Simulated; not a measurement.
# Timings for AlSiNH4O: HF and r²SCAN

AlSiNH4O (SMILES N=[SiH][O][AlH2]) has 8 atoms, and is taken here as neutral and with spin multiplicity 1. A run at the r²SCAN-D4/def2-SVP level (84 basis functions) needed 1.9 s, on 2 threads of an Intel Xeon at 2.5 GHz (Skylake/Cascade Lake). Every run below took under ten seconds.

Neighbour distances include: Si–O 1.64 Å, Al–O 1.67 Å, Si–N 1.61 Å, Si–H 1.44 Å. Single points, computed with an electronic-structure code. Hardware for each run: 2 threads of an Intel Xeon at 2.5 GHz (Skylake/Cascade Lake).

| Method | Basis | Energy (hartree) | HOMO–LUMO gap (eV) | Wall time | Notes |
| --- | --- | --- | --- | --- | --- |
| r²SCAN-D4 | def2-SVP (84 functions) | −663.95871 | 4.38 | 1.9 s | no search from other starts |
| HF | STO-3G (32 functions) | −654.48312 | – | 0.31 s |  |

No ratio is drawn from the two times, since the runs differ in settings.

The r²SCAN-D4/def2-SVP run was launched with `dft run input.yaml --threads 2 --pin off --max-ram 4350MiB --events-out events.jsonl --progress --plain --runs-dir runs`.

Times are wall-clock times, each measured once on a host shared with other jobs, which makes it rough. The program was a development build of December 2026, and later builds may differ in speed. Unless noted, its times include a search for a lower state from other starts. Results belong to these settings; their convergence is not shown here.
